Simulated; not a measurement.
# What HF and r²SCAN cost for GaSiNH2ClF

GaSiNH2ClF (SMILES N[Si-](F)[Ga+][Cl]) has 7 atoms, and is taken here as neutral and with spin multiplicity 1. A run at the r²SCAN-D4/def2-SVP level (106 basis functions) took 0.95 s, on 2 threads of an Intel Xeon 6975P-C (Granite Rapids). Every run below took under ten seconds.

Neighbour distances include: Ga–Cl 2.24 Å, Ga–Si 2.74 Å, Si–F 1.67 Å, Si–N 1.70 Å. Single points, run with an electronic-structure code. Each run used 2 threads of an Intel Xeon 6975P-C (Granite Rapids).
- r²SCAN-D4 (def2-SVP, 106 functions; no search from other starts): 0.95 s; energy −2829.72948 hartree, HOMO–LUMO gap 3.29 eV
- HF (STO-3G, 48 functions): 0.77 s; energy −2794.03503 hartree

No cost ratio is given, since the runs differ in settings.

The r²SCAN-D4/def2-SVP run was launched with `dft run input.yaml --threads 2 --pin off --max-ram 4350MiB --events-out events.jsonl --progress --plain --runs-dir runs`.

Times are wall-clock times, each measured once on a shared host, where other jobs can slow it. The program was a development build of December 2026, and later builds may differ in speed. Unless noted, its times include a search for a lower state from other starts. The results hold for the settings shown, and need not be converged.
